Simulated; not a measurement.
Timings for C4H7Al: HF and r²SCAN

C4H7Al (SMILES C1=C[CH2][AlH][CH2]1) has 12 atoms, and is taken here as neutral and with spin multiplicity 1. A run at the r²SCAN-D4/def2-SVP level (109 basis functions) needed 2.1 s, on 2 threads of an Arm Neoverse V2.

Neighbour distances: Al–C 2.00 Å, C–C 1.33 to 1.51 Å, Al–H 1.54 Å, C–H 1.08 to 1.10 Å. Single points, run with an electronic-structure code. Each run used 2 threads of an Arm Neoverse V2.

Method     Basis                     Energy (hartree)  Wall time  Notes
r²SCAN-D4  def2-SVP (109 functions)  −398.71105        2.1 s      no search from other starts
HF         STO-3G (36 functions)     −392.68457        0.14 s

No cost ratio is given, since the runs differ in settings.

The r²SCAN-D4/def2-SVP run was launched with:
    dft run input.yaml --threads 2 --pin off --max-ram 4350MiB --events-out events.jsonl --progress --plain --runs-dir runs

Each time is the wall time of a single run on a host shared with other jobs, which makes it rough. The program was a development build of December 2026, and later builds may differ in speed. Unless noted, its times include a search for a lower state from other starts. The results hold for the settings shown, and need not be converged.
